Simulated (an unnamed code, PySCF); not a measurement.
# What CCSD(T) cost for C6H8P2

C6H8P2 (SMILES CCc1ccpcp1) has 16 atoms, and is taken here as neutral and with spin multiplicity 1. A run at the CCSD(T)/def2-SVP level (160 basis functions) needed 37 s in the unnamed code, on 4 threads of an Arm Neoverse V2.

Neighbour distances: C–P 1.73 to 1.75 Å, C–C 1.38 to 1.53 Å, C–H 1.08 to 1.09 Å. NMR calculations, run with PySCF 2.14.0 (with in-house routines). Settings: density fitting. Each run used 1 thread of an Arm Neoverse V1.

| Method | Basis | Mean C shielding (ppm) | Mean H shielding (ppm) | HOMO–LUMO gap (eV) | Notes |
| --- | --- | --- | --- | --- | --- |
| LDA | def2-SVPD (232 functions) | 73.5 | 26.34 | 3.41 | continuum solvent, benzene |
| PBE0 | pcSseg-1 (190 functions) | 61.6 | 26.83 | 5.11 | also field gradients and fields on a grid |

Another geometry was used too. Neighbour distances: C–P 1.73 to 1.76 Å, C–C 1.40 to 1.53 Å, C–H 1.10 Å. Single points, computed with the unnamed code. Each run used 4 threads of an Arm Neoverse V2.

| Method | Basis | Energy (hartree) | Correlation energy (hartree) | Wall time | Notes |
| --- | --- | --- | --- | --- | --- |
| MP2 | def2-TZVPP (382 functions) | −914.69140 | −1.28022 | 16 s | 16 frozen orbitals |
| CCSD(T) | def2-SVP (160 functions) | −914.08068 | −1.15799 | 37 s | 16 frozen orbitals |

No cost ratio is given, since the runs differ in settings.

Neighbour distances: C–P 1.73 to 1.75 Å, C–C 1.38 to 1.53 Å, C–H 1.08 to 1.09 Å. Single point, run with the unnamed code. Settings: def2-SVP (160 functions); no search from other starts. r²SCAN-D4 took 2.2 s on 4 threads of an Arm Neoverse V2. Result: energy −915.56824 hartree.

The CCSD(T)/def2-SVP run was launched with `dft run input.yaml --threads 4 --pin off --max-ram 7830MiB --events-out events.jsonl --progress --plain --runs-dir runs`.

Times are wall-clock times, each measured once on a shared host, where other jobs can slow it. The times of the unnamed code are those of a development build of December 2026. Unless noted, its times include a search for a lower state from other starts. The results hold for the settings shown, and need not be converged.
